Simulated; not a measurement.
The cost of calculations on C3H5ClOSi

C3H5ClOSi has 11 atoms, and is taken here as neutral and with spin multiplicity 1. A run at the r²SCAN-D4/def2-SVP level (117 basis functions) took 1.9 s, on 2 threads of an Intel Xeon at 2.7 GHz. Every run below took under ten seconds.

Neighbour distances include: C–Cl 1.73 Å, Si–O 1.68 Å, Si–C 1.92 to 2.28 Å, C–O 1.38 Å. Single points, computed with an electronic-structure code. Each run used 2 threads of an Intel Xeon at 2.7 GHz.

Method     Basis                     Energy (hartree)  Wall time  Notes
r²SCAN-D4  def2-SVP (117 functions)  −941.68214        1.9 s      no search from other starts
HF         STO-3G (43 functions)     −929.13100        0.36 s

No cost ratio is given, since the runs differ in settings.

The r²SCAN-D4/def2-SVP run was launched with:
    dft run input.yaml --threads 2 --pin off --max-ram 4350MiB --events-out events.jsonl --progress --plain --runs-dir runs

Each time is the wall time of a single run on a host shared with other jobs, which makes it rough. The times of the program are those of a development build of December 2026. Unless noted, its times include a search for a lower state from other starts. Results belong to these settings; their convergence is not shown here.
